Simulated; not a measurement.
# Timings for Si3H3OF: HF and r²SCAN

Si3H3OF has 8 atoms, and is taken here as neutral and with spin multiplicity 1. A run at the r²SCAN-D4/def2-SVP level (97 basis functions) needed 1.8 s, on 1 thread of an Intel Xeon 6975P-C (Granite Rapids). Every run below took under ten seconds.

Neighbour distances: Si–Si 2.28 Å, Si–F 1.63 Å, Si–O 1.63 Å, Si–H 1.47 to 1.49 Å. Single points, computed with an electronic-structure code. Each one ran with 1 thread of an Intel Xeon 6975P-C (Granite Rapids).
- r²SCAN-D4 (def2-SVP, 97 functions; no search from other starts): 1.8 s; energy −1044.77336 hartree, HOMO–LUMO gap 1.92 eV
- HF (STO-3G, 40 functions): 0.20 s; energy −1030.38852 hartree

No ratio is drawn from the two times, since the runs differ in settings.

The r²SCAN-D4/def2-SVP run was launched with `dft run input.yaml --threads 1 --pin off --max-ram 2610MiB --events-out events.jsonl --progress --plain --runs-dir runs`.

Times are wall-clock times, each measured once on a host shared with other jobs, which makes it rough. The program was a development build of December 2026, and later builds may differ in speed. Unless noted, its times include a search for a lower state from other starts. Results belong to these settings; their convergence is not shown here.
